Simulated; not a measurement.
# Timings for CH7AlS: PBE, CCSD(T) and more

CH7AlS has 10 atoms, and is taken here as neutral and with spin multiplicity 1. A run at the CCSD(T)/def2-TZVPP level (213 basis functions) took 89 s, on 2 threads of an Arm Neoverse N1.

Neighbour distances include: Al–S 2.55 Å, Al–C 1.97 Å, S–H 1.34 Å, Al–H 1.60 Å. The geometry need not be a minimum. Single points, run with an electronic-structure code. Hardware for each run: 2 threads of an Arm Neoverse N1.

| Method | Basis | Energy (hartree) | Correlation energy (hartree) | HOMO–LUMO gap (eV) | Wall time | Notes |
| --- | --- | --- | --- | --- | --- | --- |
| BLYP-D4 | def2-TZVPP (213 functions) | −682.94694 | – | – | 3.9 s |  |
| PBE-D4 | def2-TZVPP (213 functions) | −682.59488 | – | – | 3.8 s |  |
| B97M-V | def2-TZVPP (213 functions) | −682.81817 | – | – | 19 s |  |
| r²SCAN-D4 | def2-TZVPP (213 functions) | −682.88725 | – | – | 8.0 s |  |
| HF | STO-3G (30 functions) | −673.65781 | – | – | 0.15 s |  |
| B3LYP-D4 | def2-TZVPP (213 functions) | −683.03231 | – | – | 4.6 s |  |
| PBE0-D4 | def2-TZVPP (213 functions) | −682.66415 | – | 6.94 | 4.9 s |  |
| ωB97M-V | def2-TZVPP (213 functions) | −682.88709 | – | – | 17 s |  |
| PBE-QIDH | def2-TZVPP (213 functions) | −682.48173 | – | – | 9.5 s | 11 frozen orbitals |
| MP2 | def2-QZVPP (407 functions) | −681.94879 | −0.50462 | – | 32 s | 11 frozen orbitals |
| RPA@PBE | def2-TZVPP (213 functions) | −682.25014 | −0.86583 | – | 8.0 s | 11 frozen orbitals |
| CCSD(T) | def2-TZVPP (213 functions) | −681.96781 | −0.54447 | – | 89 s | 11 frozen orbitals |

On like hardware and at like settings, PBE-QIDH/def2-TZVPP took about 2.5 times as long as PBE-D4/def2-TZVPP, RPA@PBE/def2-TZVPP about 2.1 times and CCSD(T)/def2-TZVPP about 23 times. No ratio to PBE-D4/def2-TZVPP is drawn for MP2/def2-QZVPP, since the runs differ in settings.

The CCSD(T)/def2-TZVPP run was launched with `dft run in.yaml --threads 2 --pin off --events-out ev --progress --plain --max-ram 4352MiB`.

Each time is the wall time of a single run on a host shared with other jobs, which makes it rough. The program was a development build of December 2026, and later builds may differ in speed. Unless noted, its times include a search for a lower state from other starts. Results belong to these settings; their convergence is not shown here.
